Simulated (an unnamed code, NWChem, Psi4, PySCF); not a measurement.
How long does full CI take for AgH?

AgH has 2 atoms, and is taken here with a charge of +1 and with spin multiplicity 2. A run at the full CI/STO-3G level (28 basis functions) finished in 8.7 s in the unnamed code, on 1 thread of an Arm Neoverse V2.

Neighbour distances: Ag–H 1.62 Å. Single points, computed with the unnamed code. Settings: unrestricted.

Method    Basis                      Energy (hartree)  Correlation energy (hartree)  Wall time  Hardware                         Notes
PBE       def2-TZVPP (70 functions)  −147.22336        –                             3.3 s      1 thread, AMD EPYC 7R13 (Zen 3)  core potential
SVWN5     def2-TZVPP (70 functions)  −146.93566        –                             1.8 s      1 thread, AMD EPYC 7R13 (Zen 3)  core potential
r²SCAN    def2-TZVPP (70 functions)  −147.26288        –                             6.3 s      1 thread, AMD EPYC 7R13 (Zen 3)  core potential
HF        def2-TZVPP (70 functions)  −146.37275        –                             1.6 s      1 thread, AMD EPYC 7R13 (Zen 3)  core potential
B3LYP     def2-TZVPP (70 functions)  −147.26852        –                             4.2 s      1 thread, AMD EPYC 7R13 (Zen 3)  core potential
PBE0      def2-TZVPP (70 functions)  −147.20964        –                             3.9 s      1 thread, AMD EPYC 7R13 (Zen 3)  core potential
ωB97M-V   def2-TZVPP (70 functions)  −147.14420        –                             27 s       1 thread, AMD EPYC 7R13 (Zen 3)  core potential
PBE-QIDH  def2-TZVPP (70 functions)  −147.15485        –                             4.8 s      1 thread, AMD EPYC 7R13 (Zen 3)  no frozen orbitals; core potential
MP2       def2-TZVPP (70 functions)  −147.01190        −0.63916                      1.4 s      1 thread, AMD EPYC 7R13 (Zen 3)  no frozen orbitals; core potential
RPA@PBE   def2-TZVPP (70 functions)  −147.22473        −0.87736                      5.1 s      1 thread, AMD EPYC 7R13 (Zen 3)  no frozen orbitals; core potential
CCSD(T)   def2-TZVPP (70 functions)  −147.00660        −0.63385                      13 s       1 thread, AMD EPYC 7R13 (Zen 3)  no frozen orbitals; core potential
CCSDT     STO-3G (28 functions)      −5146.95419       −0.03287                      3.6 s      1 thread, Arm Neoverse V2        14 frozen orbitals
CCSDT(Q)  STO-3G (28 functions)      −5146.95421       −0.03289                      6.6 s      1 thread, Arm Neoverse V2        14 frozen orbitals
CCSDTQ    STO-3G (28 functions)      −5146.95422       −0.03290                      1.7 min    1 thread, Arm Neoverse V2        14 frozen orbitals
full CI   STO-3G (28 functions)      −5146.95422       –                             8.7 s      1 thread, Arm Neoverse V2        14 frozen orbitals

No ratio to PBE/def2-TZVPP is drawn for the higher levels, because of different hardware or settings or searches for a lower state. MP2/def2-TZVPP gives 101 % of the correlation energy of CCSD(T)/def2-TZVPP.

The geometry is the same as above. Single points, run with Psi4 1.11. Settings: def2-TZVPP (70 functions); unrestricted; core potential.

Method      Energy (hartree)  Correlation energy (hartree)  Notes
PBE         −147.22336        –                             also forces
r²SCAN      −147.26276        –
HF          −146.37275        –                             also forces
PBE0        −147.20964        –                             also forces
DSD-PBEP86  −147.06948        –                             no frozen orbitals; density fitting for correlation
MP2         −147.01190        −0.63916                      no frozen orbitals
MP3         −146.97913        −0.60638                      no frozen orbitals
CCSD        −146.98910        −0.61635                      no frozen orbitals

No ratio to PBE is drawn for the higher levels, since the runs differ in hardware or settings. MP2 gives 104 % of the correlation energy of CCSD.

The geometry is the same as above. Single points, run with PySCF 2.14.0. Settings: unrestricted.

Method   Basis                      Energy (hartree)  Correlation energy (hartree)  Notes
PBE      def2-TZVPP (70 functions)  −147.22336        –                             core potential
r²SCAN   STO-3G (28 functions)      −5148.94281       –
HF       STO-3G (28 functions)      −5146.91544       –
PBE0     STO-3G (28 functions)      −5148.51913       –
B2PLYP   STO-3G (28 functions)      −5148.35064       –                             14 frozen orbitals
MP2      STO-3G (28 functions)      −5146.93156       −0.01611                      14 frozen orbitals
CCSD(T)  STO-3G (28 functions)      −5146.94290       −0.02746                      14 frozen orbitals
CCSDT    STO-3G (28 functions)      −5146.94309       −0.02764                      14 frozen orbitals

CCSDT/STO-3G lies 0.19 millihartree below CCSD(T)/STO-3G.

The geometry is the same as above. Single points, run with NWChem 7.3.0. Settings: def2-TZVPP (70 functions); unrestricted; core potential.

Method   Energy (hartree)  Correlation energy (hartree)
PBE      −147.22336        –
r²SCAN   −147.26288        –
HF       −146.37275        –
PBE0     −147.20964        –
B2PLYP   −147.12794        –
MP2      −147.01190        −0.63916
MP3      −146.97913        −0.60638
CCSD(T)  −147.00660        −0.63385

The full CI/STO-3G run was launched with:
    dft run run.yaml --threads 1 --pin off --max-ram 2610MiB --events-out events.jsonl --progress --plain --runs-dir runs

Each time is the wall time of a single run on a host shared with other jobs, which makes it rough. The unnamed code was a development build of December 2026, and later builds may differ in speed. Unless noted, its times include a search for a lower state from other starts. Results belong to these settings; their convergence is not shown here.
